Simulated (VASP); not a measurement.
# The cost of calculations on Zr7Ge

The system is a crystal of composition Zr7Ge. A run at the r²SCAN level (8 atoms, 6×6×6 k mesh) needed 11 min in VASP, with 1 MPI rank on an AMD EPYC (Zen 5).

Cell: 8 atoms, space group Fm-3m, edges of 6.277 Å, angles of 60°, 21.86 Å³ per atom. Single points, run with VASP 6.6.1. Settings: a 6×6×6 k mesh; no spin polarisation. Each one ran with 1 MPI rank on an AMD EPYC (Zen 5).

| Method | Basis | Gap (eV) | Pressure (GPa) | Wall time |
| --- | --- | --- | --- | --- |
| PBE | PAW (Ge_d, Zr_sv), 500 eV | none | 0.1 | 2.7 min |
| r²SCAN | PAW (Ge_d, Zr_sv), 550 eV | none | −0.1 | 11 min |

No ratio is drawn from the two times, since the runs differ in settings. The time of r²SCAN includes a first step with PBE, which took 2.7 min.

Each step of the r²SCAN run was launched with `mpirun -np 1 vasp_std > vasp.out`.

Each time is the wall time of a single run on a host shared with other jobs, which makes it rough. The results hold for the settings shown, and need not be converged.
